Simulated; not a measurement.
# Timings for C4H5BBrN: r²SCAN, CCSD(T) and more

C4H5BBrN (SMILES Bc1[nH]ccc1Br) has 12 atoms, and is taken here as neutral and with spin multiplicity 1. A run at the CCSD(T)/def2-SVP level (141 basis functions) needed 81 s, on 2 threads of an Intel Xeon at 2.5 GHz (Skylake/Cascade Lake). Every run below took under five minutes.

Neighbour distances include: C–Br 1.87 Å, C–N 1.35 to 1.40 Å, C–C 1.40 to 1.42 Å, B–C 1.51 Å. Single points, computed with an electronic-structure code. Each run used 2 threads of an Intel Xeon at 2.5 GHz (Skylake/Cascade Lake).
- MP2 (def2-TZVPP, 304 functions; 15 frozen orbitals): 40 s; energy −2807.20852 hartree, correlation energy −1.21605 hartree
- CCSD(T) (def2-SVP, 141 functions; 15 frozen orbitals): 81 s; energy −2806.49792 hartree, correlation energy −1.07750 hartree

No cost ratio is given, since the runs differ in settings.

Another geometry was used too. Neighbour distances include: C–Br 1.88 Å, C–N 1.34 to 1.38 Å, C–C 1.38 to 1.40 Å, B–C 1.51 Å. Single point, computed with an electronic-structure code. Settings: def2-SVP (141 functions); no search from other starts. r²SCAN-D4 took 4.5 s on 2 threads of an Intel Xeon at 2.5 GHz (Skylake/Cascade Lake). Result: energy −2808.54629 hartree, HOMO–LUMO gap 3.62 eV.

The CCSD(T)/def2-SVP run was launched with `dft run input.yaml --threads 2 --pin off --max-ram 5220MiB --events-out events.jsonl --progress --plain --runs-dir runs`.

Times are wall-clock times, each measured once on a shared host, where other jobs can slow it. The program was a development build of December 2026, and later builds may differ in speed. Unless noted, its times include a search for a lower state from other starts. The results hold for the settings shown, and need not be converged.
